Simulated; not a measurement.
# The cost of calculations on Ru27NH3

The system is a slab of composition Ru27NH3. A run at the r²SCAN+rVV10 level (31 atoms, 3×3×1 k mesh) needed 2.0 min, on 8 threads of an Arm Neoverse V2. Every run below took under five minutes.

Cell: 31 atoms, edges of 8.100, 8.100 and 20.777 Å, angles of 90°, 90° and 60°. Single points with forces, run with an electronic-structure code. Settings: a 3×3×1 k mesh; no spin polarisation. Hardware for each run: 8 threads of an Arm Neoverse V2.

| Method | Basis | Gap (eV) | Largest force (eV/Å) | Wall time |
| --- | --- | --- | --- | --- |
| PBE-D3(BJ) | PAW, 420 eV | none | 0.788 | 34 s |
| PBEsol | PAW, 420 eV | none | 1.091 | 36 s |
| r²SCAN+rVV10 | PAW, 500 eV | none | 1.021 | 2.0 min |

No ratio to PBE-D3(BJ) is drawn for r²SCAN+rVV10, since the runs differ in settings. The forces show that the atoms are well away from equilibrium.

The r²SCAN+rVV10 run was launched with `dft run input.yaml --threads 8 --pin off --max-ram 15360MiB --backend cpu --events-out ev --progress --plain --runs-dir out`.

Each time is the wall time of a single run on a host shared with other jobs, which makes it rough. The program was a development build of December 2026, and later builds may differ in speed. Results belong to these settings; their convergence is not shown here.
